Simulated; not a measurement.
# MoI2: results and run times by method

The system is a crystal of composition MoI2. A relaxation of cell and atoms at the r²SCAN level (3 atoms, 6×6×1 k mesh) finished in 3.6 min, on 1 thread of an Arm Neoverse V2. Every run below took under five minutes.

Starting cell: 3 atoms, space group P-6m2, edges of 3.573, 3.573 and 17.579 Å, angles of 90°, 90° and 120°, 64.77 Å³ per atom. Relaxation of cell and atoms, run with an electronic-structure code. Further output: populations. Settings: plane waves to 500 eV with PAW; a 6×6×1 k mesh; spin-polarised. r²SCAN took 3.6 min on 1 thread of an Arm Neoverse V2. Result: relaxed volume 74.73 Å³/atom, no gap, net moment 2.09 μB.

Starting cell: 3 atoms, space group P-6m2, edges of 3.717, 3.717 and 17.591 Å, angles of 90°, 90° and 120°, 70.18 Å³ per atom. Relaxation of cell and atoms, computed with an electronic-structure code. Further output: populations. Settings: plane waves to 420 eV with PAW; a 12×12×4 k mesh; spin-polarised. PBEsol took 3.7 min on 1 thread of an Intel Xeon Platinum 8375C (Ice Lake). Result: relaxed volume 70.65 Å³/atom, no gap, net moment 2.00 μB.

The r²SCAN run was launched with `dft run input.yaml --threads 1 --pin off --max-ram 2560MiB --backend cpu --events-out ev --progress --plain --runs-dir out`.

Times are wall-clock times, each measured once on a shared host, where other jobs can slow it. The times of the program are those of a development build of December 2026. With spin, its times can include a search for a lower state. Some runs may not have reached the lowest state. The results hold for the settings shown, and need not be converged.
